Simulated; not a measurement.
# Ru2Ir3: results and run times by method

The system is a crystal of composition Ru2Ir3. A run at the r²SCAN level (10 atoms, 18×18×2 k mesh) needed 3.6 min, on 4 threads of an Arm Neoverse V2. Every run below took under five minutes.

Cell: 10 atoms, space group P-6m2, edges of 2.739, 2.739 and 21.902 Å, angles of 90°, 90° and 120°, 14.23 Å³ per atom. Single points with forces and stress, computed with an electronic-structure code. Settings: no spin polarisation. Each one ran with 4 threads of an Arm Neoverse V2.
- PBE (plane waves to 420 eV with PAW; 12×12×1 mesh): 5.3 s; no gap, pressure 0.2 GPa, largest force 0.047 eV/Å
- PBEsol (plane waves to 420 eV with PAW; 18×18×2 mesh; also bands on a path, DOS, Bader charges, populations and fields on a grid): 2.1 min; no gap, pressure −10.9 GPa, largest force 0.017 eV/Å
- r²SCAN (plane waves to 500 eV with PAW; 18×18×2 mesh; also bands on a path, DOS, Bader charges, populations and fields on a grid): 3.6 min; no gap, pressure −7.0 GPa, largest force 0.059 eV/Å

No ratio to PBE is drawn for r²SCAN, since the runs differ in settings.

The r²SCAN run was launched with `dft run input.yaml --threads 4 --pin off --max-ram 8192MiB --backend cpu --events-out ev --progress --plain --runs-dir out`.

Each time is the wall time of a single run on a shared host, where other jobs can slow it. The times of the program are those of a development build of December 2026. Results belong to these settings; their convergence is not shown here.
